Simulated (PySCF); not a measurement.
# C6H5S2 at 2 levels of theory: results, times and hardware

C6H5S2 (SMILES C=C([S-])c1cccs1) has 13 atoms, and is taken here with a charge of −1 and with spin multiplicity 1. A TDDFT calculation at the PBE0/def2-SVPD level (214 basis functions) finished in 24 s in PySCF, on 1 thread of an Arm Neoverse V2. Every run below took under a minute.

Neighbour distances: C–S 1.72 to 1.76 Å, C–C 1.35 to 1.45 Å, C–H 1.07 to 1.08 Å. TDDFT calculations with polarisability, computed with PySCF 2.14.0 (with in-house routines). Settings: density fitting. Each run used 1 thread of an Arm Neoverse V2.
- PBE0 (def2-SVPD, 214 functions; 6 singlets and 2 triplets): 24 s; lowest singlet excitation 2.41 eV, HOMO–LUMO gap 3.26 eV
- ωB97X (cc-pVDZ, 145 functions; 1 singlet and 2 triplets; Tamm–Dancoff; also fields on a grid): 19 s; lowest singlet excitation 3.23 eV, HOMO–LUMO gap 7.31 eV

No cost ratio is given, since the runs differ in settings.

Each time is the wall time of a single run on a shared host, where other jobs can slow it. The results hold for the settings shown, and need not be converged.
